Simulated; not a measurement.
# Si2H6Cl at 11 levels of theory: results, times and hardware

Si2H6Cl (SMILES [Cl-].[SiH3][SiH3]) has 9 atoms, and is taken here with a charge of −1 and with spin multiplicity 1. A run at the CCSD(T)/def2-TZVPPD level (249 basis functions) finished in 36 s, on 4 threads of an Intel Xeon Platinum 8488C (Sapphire Rapids). Every run below took under a minute.

Neighbour distances: Si–Si 2.32 Å, Si–H 1.49 to 1.52 Å. No bond of normal length joins Cl and Si2H6, which come within 2.92 Å. Single points, run with an electronic-structure code. Each one ran with 4 threads of an Intel Xeon Platinum 8488C (Sapphire Rapids).

| Method | Basis | Energy (hartree) | Correlation energy (hartree) | HOMO–LUMO gap (eV) | Wall time | Notes |
| --- | --- | --- | --- | --- | --- | --- |
| BLYP-D4 | def2-TZVPPD (249 functions) | −1042.88909 | – | – | 1.6 s |  |
| PBE-D4 | def2-TZVPPD (249 functions) | −1042.40093 | – | – | 1.2 s |  |
| B97M-V | def2-TZVPPD (249 functions) | −1042.63211 | – | – | 4.4 s |  |
| r²SCAN-D4 | def2-TZVPPD (249 functions) | −1042.80985 | – | – | 2.1 s |  |
| HF | STO-3G (33 functions) | −1029.18464 | – | – | 0.10 s |  |
| HSE06-D4 | def2-TZVPPD (249 functions) | −1042.47751 | – | – | 1.9 s |  |
| PBE0-D4 | def2-TZVPPD (249 functions) | −1042.50006 | – | 5.70 | 1.9 s |  |
| ωB97M-V | def2-TZVPPD (249 functions) | −1042.80800 | – | – | 4.8 s |  |
| B2PLYP | def2-TZVPPD (249 functions) | −1042.51418 | – | – | 3.3 s | 15 frozen orbitals |
| MP2 | def2-QZVPPD (429 functions) | −1041.49427 | −0.52396 | – | 11 s | 15 frozen orbitals |
| CCSD(T) | def2-TZVPPD (249 functions) | −1041.50864 | −0.56839 | – | 36 s | 15 frozen orbitals |

At the same numerical settings on the same kind of machine, ωB97M-V/def2-TZVPPD took about 3.8 times as long as PBE-D4/def2-TZVPPD, B2PLYP/def2-TZVPPD about 2.6 times and CCSD(T)/def2-TZVPPD about 29 times. No ratio to PBE-D4/def2-TZVPPD is drawn for MP2/def2-QZVPPD, since the runs differ in settings.

The CCSD(T)/def2-TZVPPD run was launched with `dft run in.yaml --threads 4 --pin off --events-out ev --progress --plain --max-ram 9574MiB`.

Each time is the wall time of a single run on a host shared with other jobs, which makes it rough. The program was a development build of December 2026, and later builds may differ in speed. Unless noted, its times include a search for a lower state from other starts. Results belong to these settings; their convergence is not shown here.
